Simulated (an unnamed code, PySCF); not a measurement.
# The cost of calculations on PbCl4

PbCl4 has 5 atoms, and is taken here as neutral and with spin multiplicity 1. A run at the CCSD(T)/def2-TZVP level (198 basis functions) finished in 2.5 s in the unnamed code, on one NVIDIA H100 GPU and 2 threads of an AMD EPYC 7R13 (Zen 3), building on an earlier run.

Neighbour distances: Pb–Cl 2.45 Å. Single points, run with the unnamed code. Settings: def2-TZVP (198 functions); no search from other starts; core potential; started from an earlier run.

| Method | Energy (hartree) | Correlation energy (hartree) | HOMO–LUMO gap (eV) | Wall time | Hardware | Notes |
| --- | --- | --- | --- | --- | --- | --- |
| LDA | −2027.65416 | – | 2.20 | 1.4 s | 2 threads, AMD EPYC 7R13 (Zen 3) |  |
| PBE-D4 | −2033.14605 | – | 2.30 | 3.0 s | 2 threads, AMD EPYC 7R13 (Zen 3) | also forces |
| r²SCAN-D4 | −2033.82615 | – | 2.65 | 6.0 s | 2 threads, AMD EPYC 7R13 (Zen 3) |  |
| HSE06-D4 | −2033.21862 | – | 3.64 | 4.2 s | 2 threads, AMD EPYC 7R13 (Zen 3) |  |
| PBE0-D4 | −2033.24968 | – | 4.40 | 4.0 s | 2 threads, AMD EPYC 7R13 (Zen 3) |  |
| ωB97M-V | −2033.68461 | – | 8.62 | 11 s | 2 threads, AMD EPYC 7R13 (Zen 3) |  |
| B2PLYP | −2033.09728 | – | – | 7.0 s | 2 threads, AMD EPYC 7R13 (Zen 3) | 24 frozen orbitals |
| RPA@PBE | −2031.63811 | −1.72814 | – | 5.5 s | 2 threads, AMD EPYC 7R13 (Zen 3) | 24 frozen orbitals |
| CCSD(T) | −2031.21238 | −1.22117 | – | 2.5 s | 1 × NVIDIA H100 + 2 threads, AMD EPYC 7R13 (Zen 3) | 24 frozen orbitals |

No ratio to PBE-D4 is drawn for the higher levels, since the runs differ in hardware or settings.

Another geometry was used too. Neighbour distances: Pb–Cl 2.48 Å. Single points, run with PySCF 2.14.0. Settings: core potential. Hardware for each run: 1 thread of an Intel Xeon at 2.7 GHz.

| Method | Basis | Energy (hartree) | Correlation energy (hartree) | HOMO–LUMO gap (eV) | Dipole (D) | Notes |
| --- | --- | --- | --- | --- | --- | --- |
| PBE | def2-SVPD (140 functions) | −2032.51355 | – | 1.94 | 0.02 | also forces |
| HF | def2-SVP (98 functions) | −2029.34620 | – | 10.54 | 0.02 | also forces |
| PBE0 | def2-SVP (98 functions) | −2032.59424 | – | 4.02 | 0.02 | also forces |
| CCSD | def2-SVP (98 functions) | −2030.02752 | −0.68132 | – | – | 24 frozen orbitals |

The CCSD(T)/def2-TZVP run was launched with `dft run in.yaml --threads 2 --pin off --events-out ev --progress --plain --max-ram 20480MiB --backend cuda --devices 0, --max-vram 18GiB`.

Each time is the wall time of a single run on a host shared with other jobs, which makes it rough. Other jobs may have used the GPU too. The unnamed code was a development build of December 2026, and later builds may differ in speed. The results hold for the settings shown, and need not be converged.
